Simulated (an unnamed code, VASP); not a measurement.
# Co8 at 2 levels of theory: results, times and hardware

The system is an interface cell of composition Co8. A relaxation of the atoms and part of the cell at the r²SCAN+rVV10 level (8 atoms, 27×27×6 k mesh) needed 3.5 min in the unnamed code, on 6 threads of an AMD EPYC 9R45 (Zen 5).

Starting cell: 8 atoms, edges of 2.468, 2.468 and 15.935 Å, angles of 90°, 90° and 120°. Relaxation of the atoms and part of the cell, run with the unnamed code. Further output: populations and fields on a grid. Settings: plane waves to 500 eV with PAW (an earlier set); a 27×27×6 k mesh; spin-polarised. r²SCAN+rVV10 took 3.5 min on 6 threads of an AMD EPYC 9R45 (Zen 5). Result: no gap, net moment 14.05 μB.

Another structure of this composition: 8 atoms, edges of 2.429, 2.429 and 15.638 Å, angles of 90°, 90° and 120°. Single point with forces, stress and populations, computed with VASP 6.6.1. Settings: plane waves to 520 eV with PAW (Co); a 24×24×5 k mesh; spin-polarised; LDA. Result: no gap, largest force 0.007 eV/Å, net moment 11.97 μB.

The r²SCAN+rVV10 run was launched with `dft run input.yaml --threads 6 --pin off --max-ram 18432MiB --backend cpu --events-out ev --progress --plain --runs-dir out`.

Times are wall-clock times, each measured once on a shared host, where other jobs can slow it. The unnamed code was a development build of December 2026, and later builds may differ in speed. With spin, its times can include a search for a lower state. Some runs may not have reached the lowest state. Results belong to these settings; their convergence is not shown here.
